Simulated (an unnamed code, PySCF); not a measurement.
# How long does MP2 take for Si3PNH10?

Si3PNH10 (SMILES [SiH3]N[SiH2]P[SiH3]) has 15 atoms, and is taken here as neutral and with spin multiplicity 1. A run at the MP2/def2-TZVPP level (339 basis functions) took 8.4 s in the unnamed code, on 4 threads of an Arm Neoverse V1.

Neighbour distances include: Si–P 2.27 to 2.28 Å, Si–N 1.74 to 1.75 Å, P–H 1.43 Å, Si–H 1.49 Å. Single points, computed with the unnamed code. Each one ran with 4 threads of an Arm Neoverse V1.
- MP2 (def2-TZVPP, 339 functions; 21 frozen orbitals): 8.4 s; energy −1268.68772 hartree, correlation energy −0.74951 hartree
- CCSD(T) (def2-SVP, 136 functions; 21 frozen orbitals): 11 s; energy −1268.13660 hartree, correlation energy −0.69828 hartree

No ratio is drawn from the two times, since the runs differ in settings.

Another geometry was used too. Neighbour distances include: Si–P 2.26 Å, Si–N 1.74 Å, P–H 1.43 Å, Si–H 1.49 to 1.50 Å. NMR calculation, computed with PySCF 2.14.0 (with in-house routines). Settings: pcSseg-2 (348 functions); density fitting; CAM-B3LYP. Result: mean H shielding 27.66 ppm, HOMO–LUMO gap 9.03 eV.

Another geometry was used too. Neighbour distances include: Si–P 2.22 to 2.23 Å, Si–N 1.72 to 1.73 Å, P–H 1.38 Å, Si–H 1.46 to 1.47 Å. Single point, computed with the unnamed code. Settings: def2-SVP (136 functions); no search from other starts. r²SCAN-D4 took 2.2 s on 4 threads of an Arm Neoverse V1. Result: energy −1270.07409 hartree.

The MP2/def2-TZVPP run was launched with `dft run input.yaml --threads 4 --pin off --max-ram 7830MiB --events-out events.jsonl --progress --plain --runs-dir runs`.

Each time is the wall time of a single run on a shared host, where other jobs can slow it. The times of the unnamed code are those of a development build of December 2026. Unless noted, its times include a search for a lower state from other starts. The results hold for the settings shown, and need not be converged.
